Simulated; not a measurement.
# How long does CCSD(T) take for C4H7NO2Si?

C4H7NO2Si (SMILES COc1ncc([SiH3])o1) has 15 atoms, and is taken here as neutral and with spin multiplicity 1. A run at the CCSD(T)/def2-SVP level (151 basis functions) needed 1.9 min, on 2 threads of an Intel Xeon at 2.5 GHz (Skylake/Cascade Lake).

Neighbour distances include: Si–C 1.86 Å, C–O 1.31 to 1.42 Å, C–N 1.30 to 1.38 Å, C–C 1.37 Å. Single points, run with an electronic-structure code. Hardware for each run: 2 threads of an Intel Xeon at 2.5 GHz (Skylake/Cascade Lake).
- MP2 (def2-TZVPP, 357 functions; 12 frozen orbitals): 43 s; energy −650.20147 hartree, correlation energy −1.41771 hartree
- CCSD(T) (def2-SVP, 151 functions; 12 frozen orbitals): 1.9 min; energy −649.50206 hartree, correlation energy −1.23915 hartree

No ratio is drawn from the two times, since the runs differ in settings.

Another geometry was used too. Neighbour distances include: Si–C 1.87 Å, C–O 1.32 to 1.42 Å, C–N 1.29 to 1.37 Å, C–C 1.36 Å. Single point, computed with an electronic-structure code. Settings: def2-SVP (151 functions); no search from other starts. r²SCAN-D4 took 5.1 s on 2 threads of an Intel Xeon at 2.5 GHz (Skylake/Cascade Lake). Result: energy −650.71665 hartree, HOMO–LUMO gap 4.86 eV.

The CCSD(T)/def2-SVP run was launched with `dft run input.yaml --threads 2 --pin off --max-ram 5220MiB --events-out events.jsonl --progress --plain --runs-dir runs`.

Times are wall-clock times, each measured once on a host shared with other jobs, which makes it rough. The times of the program are those of a development build of December 2026. Unless noted, its times include a search for a lower state from other starts. The results hold for the settings shown, and need not be converged.
